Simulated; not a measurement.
# CH4AlIS: results and run times by method

CH4AlIS has 8 atoms, and is taken here as neutral and with spin multiplicity 1. A run at the CCSD(T)/def2-TZVPP level (221 basis functions) needed 56 s, on 4 threads of an Intel Xeon Platinum 8488C (Sapphire Rapids). Every run below took under a minute.

Neighbour distances include: Al–I 2.49 Å, Al–S 2.48 Å, C–S 1.86 Å, Al–C 1.94 Å. Single points, computed with an electronic-structure code. Settings: core potential. Each one ran with 4 threads of an Intel Xeon Platinum 8488C (Sapphire Rapids).

| Method | Basis | Energy (hartree) | Correlation energy (hartree) | HOMO–LUMO gap (eV) | Dipole (D) | Wall time | Notes |
| --- | --- | --- | --- | --- | --- | --- | --- |
| LDA | def2-TZVPP (221 functions) | −975.71459 | – | 4.58 | – | 0.95 s |  |
| BLYP-D4 | def2-TZVPP (221 functions) | −978.87206 | – | 4.59 | – | 1.2 s |  |
| B97M-V | def2-TZVPP (221 functions) | −978.76790 | – | 5.14 | – | 4.8 s |  |
| r²SCAN-D4 | def2-TZVPP (221 functions) | −978.98070 | – | 5.19 | 2.37 | 2.6 s | also forces |
| BHLYP-D4 | def2-TZVPP (221 functions) | −978.87509 | – | 8.37 | – | 2.1 s |  |
| HSE06-D4 | def2-TZVPP (221 functions) | −978.64024 | – | 5.83 | – | 2.3 s |  |
| PBE0-D4 | def2-TZVPP (221 functions) | −978.65809 | – | 6.59 | – | 2.2 s |  |
| PBE-QIDH | def2-TZVPP (221 functions) | −978.32080 | – | – | – | 3.7 s | 15 frozen orbitals |
| MP2 | def2-QZVPP (399 functions) | −977.55918 | −1.13351 | – | – | 11 s | 15 frozen orbitals |
| RPA@PBE | def2-TZVPP (221 functions) | −977.72350 | −1.36708 | – | – | 3.1 s | 15 frozen orbitals |
| CCSD(T) | def2-TZVPP (221 functions) | −977.37186 | −0.96713 | – | – | 56 s | 15 frozen orbitals |

At the same numerical settings on the same kind of machine, PBE-QIDH/def2-TZVPP took about 3.0 times as long as BLYP-D4/def2-TZVPP, RPA@PBE/def2-TZVPP about 2.5 times and CCSD(T)/def2-TZVPP about 44 times. No ratio to BLYP-D4/def2-TZVPP is drawn for r²SCAN-D4/def2-TZVPP or MP2/def2-QZVPP, since the runs differ in settings.

The CCSD(T)/def2-TZVPP run was launched with `dft run in.yaml --threads 4 --pin off --events-out ev --progress --plain --max-ram 10444MiB`.

Each time is the wall time of a single run on a host shared with other jobs, which makes it rough. The program was a development build of December 2026, and later builds may differ in speed. Unless noted, its times include a search for a lower state from other starts. The results hold for the settings shown, and need not be converged.
